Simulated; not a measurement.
Timings for W3Si7: PBE, PBE0 and more

W3Si7 has 10 atoms, and is taken here with a charge of −1 and with spin multiplicity 2. A run at the PBE0-D4/def2-SVP level (222 basis functions) finished in 57 s, on 4 threads of an Arm Neoverse V2, building on an earlier run. Every run below took under five minutes.

Neighbour distances: W–W 3.14 to 3.16 Å, W–Si 2.38 to 2.65 Å, Si–Si 2.34 to 2.70 Å. Single points, computed with an electronic-structure code. Settings: def2-SVP (222 functions); unrestricted; no search from other starts; core potential; started from an earlier run. Each run used 4 threads of an Arm Neoverse V2.

Method     Energy (hartree)  Wall time  Notes
PBE-D4     −2226.30644       36 s       also forces
r²SCAN-D4  −2227.05301       2.5 min
PBE0-D4    −2226.25169       57 s

No ratio to PBE-D4 is drawn for r²SCAN-D4 or PBE0-D4, since the runs differ in settings. ⟨S²⟩ of the unrestricted determinant reaches 1.80, against 0.75 for a pure spin state.

The PBE0-D4 run was launched with:
    dft run in.yaml --threads 4 --pin off --events-out ev --progress --plain --max-ram 6963MiB

Times are wall-clock times, each measured once on a host shared with other jobs, which makes it rough. The program was a development build of December 2026, and later builds may differ in speed. Results belong to these settings; their convergence is not shown here.
